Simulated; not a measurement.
# SiH4OF: results and run times by method

SiH4OF has 7 atoms, and is taken here as neutral and with spin multiplicity 2. A geometry optimisation at the PBE0-D4/def2-SVP level (66 basis functions) finished in 60 s, on 2 threads of an Intel Xeon 6975P-C (Granite Rapids). Every run below took under five minutes.

Neighbour distances at the start: Si–F 1.61 Å, Si–H 1.49 Å, O–H 0.97 Å. No bond of normal length joins SiH3F and HO, which come within 2.03 Å. Geometry optimisation, computed with an electronic-structure code. Settings: def2-SVP (66 functions); unrestricted. PBE0-D4 took 60 s on 2 threads of an Intel Xeon 6975P-C (Granite Rapids). Result: energy −466.38285 hartree, dipole 1.26 D.

Neighbour distances at the start: Si–F 1.61 Å, Si–H 1.49 Å, O–H 0.98 Å. No bond of normal length joins SiH3F and HO, which come within 2.14 Å. Geometry optimisation, computed with an electronic-structure code. Settings: def2-SVP (66 functions); unrestricted. r²SCAN took 4.0 min on 2 threads of an Arm Neoverse N1. Result: energy −466.56971 hartree, dipole 3.78 D.

The PBE0-D4 run was launched with `dft run input.yaml --threads 2 --pin off --max-ram 3072MiB --backend cpu --events-out ev --progress --plain --runs-dir out`.

Each time is the wall time of a single run on a host shared with other jobs, which makes it rough. The program was a development build of December 2026, and later builds may differ in speed. Unless noted, its times include a search for a lower state from other starts. The results hold for the settings shown, and need not be converged.
